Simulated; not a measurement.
# What PBE and r²SCAN cost for La2TaF2

The system is a crystal of composition La2TaF2. A run at the r²SCAN level (5 atoms, 12×12×12 k mesh) finished in 98 s, on 1 thread of an Arm Neoverse V1. Every run below took under five minutes.

Cell: 5 atoms, space group I4/mmm, edges of 8.326 Å, angles of 154.4°, 154.4° and 36.5°, 21.48 Å³ per atom. Single points with forces and stress, computed with an electronic-structure code. Settings: a 12×12×12 k mesh; no spin polarisation. Each one ran with 1 thread of an Arm Neoverse V1.
- PBE (plane waves to 420 eV with PAW; also bands on a path, DOS, Bader charges, populations and fields on a grid): 2.4 min; no gap, pressure 0.0 GPa, largest force 0.002 eV/Å
- r²SCAN (plane waves to 500 eV with PAW): 98 s; no gap, pressure −0.9 GPa, largest force 0.259 eV/Å

No cost ratio is given, since the runs differ in settings.

The r²SCAN run was launched with `dft run input.yaml --threads 1 --pin off --max-ram 2560MiB --backend cpu --events-out ev --progress --plain --runs-dir out`.

Each time is the wall time of a single run on a shared host, where other jobs can slow it. The program was a development build of December 2026, and later builds may differ in speed. The results hold for the settings shown, and need not be converged.
